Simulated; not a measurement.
# What LDA and CCSD(T) cost for HfH4S2O2

HfH4S2O2 (SMILES [OH][Hf]([OH])([SH])[SH]) has 9 atoms, and is taken here as neutral and with spin multiplicity 1. A run at the CCSD(T)/def2-TZVPP level (258 basis functions) took 8.4 min, on 4 threads of an Arm Neoverse N1.

Neighbour distances: Hf–S 2.46 Å, Hf–O 1.90 Å, S–H 1.35 Å, O–H 0.95 Å. Single points, run with an electronic-structure code. Settings: core potential. Each run used 4 threads of an Arm Neoverse N1.

| Method | Basis | Energy (hartree) | Correlation energy (hartree) | HOMO–LUMO gap (eV) | Dipole (D) | Wall time | Notes |
| --- | --- | --- | --- | --- | --- | --- | --- |
| LDA | def2-TZVPP (258 functions) | −993.65999 | – | 4.27 | – | 2.6 s |  |
| revPBE-D4 | def2-TZVPP (258 functions) | −997.47354 | – | 4.39 | – | 4.4 s |  |
| B97M-V | def2-TZVPP (258 functions) | −997.36412 | – | 4.98 | – | 19 s |  |
| r²SCAN-D4 | def2-TZVPP (258 functions) | −997.50501 | – | 4.87 | 3.13 | 11 s | also forces |
| CAM-B3LYP-D4 | def2-TZVPP (258 functions) | −997.54266 | – | 8.75 | – | 7.5 s |  |
| HSE06-D4 | def2-TZVPP (258 functions) | −997.13368 | – | 5.67 | – | 7.5 s |  |
| PBE0-D4 | def2-TZVPP (258 functions) | −997.15679 | – | 6.44 | – | 6.5 s |  |
| PBE-QIDH | def2-TZVPP (258 functions) | −996.88234 | – | – | – | 13 s | 12 frozen orbitals |
| MP2 | def2-QZVPP (455 functions) | −996.26254 | −1.28353 | – | – | 32 s | 12 frozen orbitals |
| RPA@PBE | def2-TZVPP (258 functions) | −996.68256 | −1.81344 | – | – | 12 s | 12 frozen orbitals |
| CCSD(T) | def2-TZVPP (258 functions) | −996.19324 | −1.24452 | – | – | 8.4 min | 12 frozen orbitals |

At the same numerical settings on the same kind of machine, PBE-QIDH/def2-TZVPP took about 4.9 times as long as LDA/def2-TZVPP, RPA@PBE/def2-TZVPP about 4.7 times and CCSD(T)/def2-TZVPP about 200 times. No ratio to LDA/def2-TZVPP is drawn for r²SCAN-D4/def2-TZVPP or MP2/def2-QZVPP, since the runs differ in settings.

The CCSD(T)/def2-TZVPP run was launched with `dft run in.yaml --threads 4 --pin off --events-out ev --progress --plain --max-ram 10444MiB`.

Times are wall-clock times, each measured once on a host shared with other jobs, which makes it rough. The times of the program are those of a development build of December 2026. Unless noted, its times include a search for a lower state from other starts. Results belong to these settings; their convergence is not shown here.
